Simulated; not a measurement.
# Timings for CH3SSi: PBE, CCSD(T) and more

CH3SSi has 6 atoms, and is taken here with a charge of −1 and with spin multiplicity 1. A run at the CCSD(T)/def2-TZVPPD level (187 basis functions) needed 32 s, on 2 threads of an Arm Neoverse V1.

Neighbour distances include: Si–S 2.25 Å, Si–C 1.68 Å, S–H 1.34 Å, Si–H 1.49 Å. Single points, computed with an electronic-structure code. Settings: def2-TZVPPD (187 functions). Each run used 2 threads of an Arm Neoverse V1.
- PBE-D4: 1.9 s; energy −727.22511 hartree
- r²SCAN-D4: 4.3 s; energy −727.51232 hartree
- B3LYP-D4: 3.4 s; energy −727.63998 hartree
- PBE0-D4: 2.9 s; energy −727.27883 hartree, HOMO–LUMO gap 3.76 eV
- ωB97M-V: 9.5 s; energy −727.51977 hartree
- CCSD(T) (11 frozen orbitals): 32 s; energy −726.58272 hartree, correlation energy −0.55253 hartree

On like hardware and at like settings, r²SCAN-D4 took about 2.2 times as long as PBE-D4, ωB97M-V about 5.0 times and CCSD(T) about 17 times.

The CCSD(T) run was launched with `dft run in.yaml --threads 2 --pin off --events-out ev --progress --plain --max-ram 4352MiB`.

Times are wall-clock times, each measured once on a host shared with other jobs, which makes it rough. The times of the program are those of a development build of December 2026. Unless noted, its times include a search for a lower state from other starts. Results belong to these settings; their convergence is not shown here.
